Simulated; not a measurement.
# What r²SCAN and CCSD(T) cost for CH4GeZn

CH4GeZn (SMILES [CH3][Ge][ZnH]) has 7 atoms, and is taken here as neutral and with spin multiplicity 1. A run at the CCSD(T)/def2-TZVP level (151 basis functions) took 59 s, on 2 threads of an Arm Neoverse V2. Every run below took under a minute.

Neighbour distances: Zn–Ge 2.46 Å, Ge–C 2.04 Å, Zn–H 1.58 Å, C–H 1.09 to 1.10 Å. Single points, computed with an electronic-structure code. Hardware for each run: 2 threads of an Arm Neoverse V2.

| Method | Basis | Energy (hartree) | Correlation energy (hartree) | HOMO–LUMO gap (eV) | Dipole (D) | Wall time | Notes |
| --- | --- | --- | --- | --- | --- | --- | --- |
| PBE0 | def2-TZVPD (178 functions) | −3896.31127 | – | 2.54 | 1.02 | 5.7 s | also forces |
| CCSD(T) | def2-TZVP (151 functions) | −3894.37391 | −1.04935 | – | – | 59 s | 15 frozen orbitals |

No ratio is drawn from the two times, since the runs differ in settings.

Another geometry was used too. Neighbour distances: Zn–Ge 2.51 Å, Ge–C 2.02 Å, Zn–H 1.64 Å, C–H 1.09 Å. Single point, computed with an electronic-structure code. Settings: def2-SVP (97 functions); no search from other starts. r²SCAN-D4 took 1.6 s on 2 threads of an Arm Neoverse V2. Result: energy −3896.24398 hartree.

The CCSD(T)/def2-TZVP run was launched with `dft run input.yaml --threads 2 --pin off --max-ram 4350MiB --events-out events.jsonl --progress --plain --runs-dir runs`.

Times are wall-clock times, each measured once on a shared host, where other jobs can slow it. The program was a development build of December 2026, and later builds may differ in speed. Unless noted, its times include a search for a lower state from other starts. The results hold for the settings shown, and need not be converged.
